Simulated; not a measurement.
# Timings for C2H3AlFN: wPBEh and CCSD

C2H3AlFN has 8 atoms, and is taken here with a charge of +1 and with spin multiplicity 2. A run at the CCSD/STO-3G level (32 basis functions) finished in 1.1 s, on 2 threads of an Arm Neoverse V2.

Neighbour distances include: Al–F 1.65 Å, Al–N 1.75 Å, Al–C 1.89 Å, C–C 1.21 Å. Single point with forces, run with an electronic-structure code. Settings: 6-31G (55 functions); unrestricted. wPBEh took 6.0 s on 2 threads of an Arm Neoverse V2. Result: energy −474.31093 hartree.

Another geometry was used too. Neighbour distances include: Al–F 1.78 Å, Al–N 2.15 Å, Al–C 1.66 Å, C–C 1.27 Å. The geometry need not be a minimum. Single point, computed with an electronic-structure code. Settings: STO-3G (32 functions); restricted open-shell. CCSD (9 frozen orbitals) took 1.1 s on 2 threads of an Arm Neoverse V2. Result: energy −467.04959 hartree, correlation energy −0.26814 hartree.

The CCSD/STO-3G run was launched with `dft run in.yaml --threads 2 --pin off --events-out ev --progress --plain --max-ram 4352MiB`.

Times are wall-clock times, each measured once on a shared host, where other jobs can slow it. The times of the program are those of a development build of December 2026. Unless noted, its times include a search for a lower state from other starts. Results belong to these settings; their convergence is not shown here.
